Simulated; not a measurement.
# Timings for C3H5NO: BLYP, CCSD(T) and more

C3H5NO (SMILES CCOC#N) has 10 atoms, and is taken here as neutral and with spin multiplicity 1. A run at the CCSD(T)/def2-TZVPP level (225 basis functions) finished in 45 s, on 2 threads of an AMD EPYC 9R45 (Zen 5). Every run below took under a minute.

Neighbour distances: C–O 1.28 to 1.46 Å, C–N 1.16 Å, C–C 1.50 Å, C–H 1.09 Å. Single points, computed with an electronic-structure code. Hardware for each run: 2 threads of an AMD EPYC 9R45 (Zen 5).

| Method | Basis | Energy (hartree) | Correlation energy (hartree) | HOMO–LUMO gap (eV) | Dipole (D) | Wall time | Notes |
| --- | --- | --- | --- | --- | --- | --- | --- |
| BLYP-D4 | def2-TZVPP (225 functions) | −247.30061 | – | 6.67 | – | 1.0 s |  |
| revPBE-D4 | def2-TZVPP (225 functions) | −247.31081 | – | 6.80 | – | 1.0 s |  |
| B97M-V | def2-TZVPP (225 functions) | −247.33123 | – | 7.36 | – | 3.4 s |  |
| r²SCAN-D4 | def2-TZVPP (225 functions) | −247.22275 | – | 7.45 | 4.82 | 2.0 s | also forces |
| HSE06-D4 | def2-TZVPP (225 functions) | −247.06406 | – | 8.35 | – | 1.4 s |  |
| PBE0-D4 | def2-TZVPP (225 functions) | −247.07733 | – | 9.13 | – | 1.3 s |  |
| r²SCANh-D4 | def2-TZVPP (225 functions) | −247.20830 | – | 8.40 | – | 2.0 s |  |
| B2PLYP | def2-TZVPP (225 functions) | −247.16849 | – | – | – | 2.4 s | 5 frozen orbitals |
| MP2 | def2-QZVPP (435 functions) | −246.88126 | −0.97832 | – | – | 10 s | 5 frozen orbitals |
| RPA@PBE | def2-TZVPP (225 functions) | −247.28922 | −1.45066 | – | – | 2.4 s | 5 frozen orbitals |
| CCSD(T) | def2-TZVPP (225 functions) | −246.87217 | −0.98007 | – | – | 45 s | 5 frozen orbitals |

On like hardware and at like settings, B2PLYP/def2-TZVPP took about 2.4 times as long as BLYP-D4/def2-TZVPP, RPA@PBE/def2-TZVPP about 2.4 times and CCSD(T)/def2-TZVPP about 45 times. No ratio to BLYP-D4/def2-TZVPP is drawn for r²SCAN-D4/def2-TZVPP or MP2/def2-QZVPP, since the runs differ in settings.

The CCSD(T)/def2-TZVPP run was launched with `dft run in.yaml --threads 2 --pin off --events-out ev --progress --plain --max-ram 4352MiB`.

Each time is the wall time of a single run on a host shared with other jobs, which makes it rough. The program was a development build of December 2026, and later builds may differ in speed. Unless noted, its times include a search for a lower state from other starts. Results belong to these settings; their convergence is not shown here.
